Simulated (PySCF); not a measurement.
# C5H13OPSi at 2 levels of theory: results, times and hardware

C5H13OPSi (SMILES C[SiH2]P1CCOCC1) has 21 atoms, and is taken here as neutral and with spin multiplicity 1. An NMR calculation at the PBE0/pcSseg-1 level (215 basis functions) took 33 s in PySCF, on 1 thread of an Arm Neoverse V2.

Neighbour distances include: Si–P 2.26 Å, C–P 1.87 Å, Si–C 1.88 Å, C–O 1.40 Å. NMR calculations, run with PySCF 2.14.0 (with in-house routines). Settings: pcSseg-1 (215 functions); density fitting. Each one ran with 1 thread of an Arm Neoverse V2.

| Method | Mean C shielding (ppm) | Mean H shielding (ppm) | HOMO–LUMO gap (eV) | Wall time | Notes |
| --- | --- | --- | --- | --- | --- |
| B97-2 | 148.8 | 29.11 | 6.72 | 31 s |  |
| PBE0 | 149.8 | 28.91 | 7.07 | 33 s | continuum solvent, tetrahydrofuran |

No ratio is drawn from the two times, since the runs differ in settings.

Each time is the wall time of a single run on a host shared with other jobs, which makes it rough. The results hold for the settings shown, and need not be converged.
